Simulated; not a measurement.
# What PBEsol and HSE06 cost for CuSn23O48

The system is a supercell of composition CuSn23O48 with a charge of −3 per cell. A run at the HSE06 level (72 atoms, 1×1×1 shifted k mesh) needed 90 s, on one NVIDIA GB300 GPU and 8 threads of an Arm Neoverse V2. Every run below took under five minutes.

Cell: 72 atoms, edges of 9.538, 9.538 and 9.636 Å, angles of 90°, 12.18 Å³ per atom. Single point with forces, populations and analysis of states, computed with an electronic-structure code. Settings: plane waves to 420 eV with PAW; a 1×1×1 shifted k mesh; spin-polarised; symmetry off. HSE06 took 90 s on one NVIDIA GB300 GPU and 8 threads of an Arm Neoverse V2. Result: gap 0.30 eV, largest force 0.423 eV/Å.

At one k point in this cell, the results of HSE06 may be off.

Starting cell: 72 atoms, edges of 9.538, 9.538 and 9.636 Å, angles of 90°, 12.18 Å³ per atom. Its atoms' positions may differ from those above. Relaxation of the atoms, computed with an electronic-structure code. Further output: populations. Settings: plane waves to 420 eV with PAW; a 1×1×1 shifted k mesh; no spin polarisation; symmetry off. PBEsol took 5.3 s on one NVIDIA GB200 GPU and 8 threads of an Arm Neoverse V2. Result: gap 0.03 eV.

The HSE06 run was launched with `dft run in.yaml --threads 8 --pin off --max-ram 118750MiB --runs-dir r --events-out ev --progress --plain --backend cuda --devices 0,`.

Times are wall-clock times, each measured once on a shared host, where other jobs can slow it. Other jobs may have used the GPU too. The times of the program are those of a development build of December 2026. With spin, its times can include a search for a lower state. Gaps lie between the cell's highest filled and lowest empty level on the k mesh. Some runs may not have reached the lowest state. The results hold for the settings shown, and need not be converged.
